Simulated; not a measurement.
# AlBSi: results and run times by method

AlBSi has 3 atoms, and is taken here as neutral and with spin multiplicity 3, which need not be its ground state. A run at the CCSDT(Q)/cc-pVTZ level (98 basis functions) took 49 s, on one NVIDIA H100 GPU and 2 threads of an AMD EPYC 7R13 (Zen 3).

Neighbour distances: Al–Si 2.37 Å, Al–B 2.04 Å. Single points, computed with an electronic-structure code. Settings: unrestricted.

| Method | Basis | Energy (hartree) | Correlation energy (hartree) | Wall time | Hardware | Notes |
| --- | --- | --- | --- | --- | --- | --- |
| PBE | cc-pVDZ (50 functions) | −556.21140 | – | 15 s | 1 thread, AMD EPYC 9R45 (Zen 5) |  |
| revPBE | cc-pVDZ (50 functions) | −556.42393 | – | 13 s | 1 thread, AMD EPYC 9R45 (Zen 5) |  |
| r²SCAN | cc-pVDZ (50 functions) | −556.46178 | – | 18 s | 1 thread, AMD EPYC 9R45 (Zen 5) |  |
| HF | cc-pVDZ (50 functions) | −555.33175 | – | 3.9 s | 1 thread, AMD EPYC 9R45 (Zen 5) |  |
| B3LYP | cc-pVDZ (50 functions) | −556.56539 | – | 13 s | 1 thread, AMD EPYC 9R45 (Zen 5) |  |
| PBE0 | cc-pVDZ (50 functions) | −556.25667 | – | 10 s | 1 thread, AMD EPYC 9R45 (Zen 5) |  |
| ωB97M-V | cc-pVDZ (50 functions) | −556.46844 | – | 26 s | 1 thread, AMD EPYC 9R45 (Zen 5) |  |
| B2PLYP | cc-pVDZ (50 functions) | −556.24697 | – | 12 s | 1 thread, AMD EPYC 9R45 (Zen 5) | 11 frozen orbitals |
| MP2 | cc-pVDZ (50 functions) | −555.47498 | −0.14322 | 6.0 s | 1 thread, AMD EPYC 9R45 (Zen 5) | 11 frozen orbitals; also forces |
| RPA@PBE | cc-pVDZ (50 functions) | −555.65219 | −0.37331 | 18 s | 1 thread, AMD EPYC 9R45 (Zen 5) | 11 frozen orbitals |
| CCSD(T) | cc-pVDZ (50 functions) | −555.53557 | −0.20382 | 36 s | 1 thread, AMD EPYC 9R45 (Zen 5) | 11 frozen orbitals |
| CCSDT(Q) | cc-pVTZ (98 functions) | −555.60039 | −0.24932 | 49 s | 1 × NVIDIA H100 + 2 threads, AMD EPYC 7R13 (Zen 3) | 11 frozen orbitals |

No ratio to PBE/cc-pVDZ is drawn for the higher levels, because of different hardware or settings or searches for a lower state. ⟨S²⟩ of the unrestricted determinant reaches 3.00, against 2.00 for a pure spin state. MP2/cc-pVDZ gives 70 % of the correlation energy of CCSD(T)/cc-pVDZ. The T1 diagnostic reaches 0.100, so coupled cluster is less dependable here than usual.

The CCSDT(Q)/cc-pVTZ run was launched with `dft run in.yaml --threads 2 --pin off --events-out ev --progress --plain --max-ram 16896MiB --backend cuda --devices 0, --max-vram 18GiB`.

Each time is the wall time of a single run on a host shared with other jobs, which makes it rough. Other jobs may have used the GPU too. The program was a development build of December 2026, and later builds may differ in speed. Unless noted, its times include a search for a lower state from other starts. The results hold for the settings shown, and need not be converged.
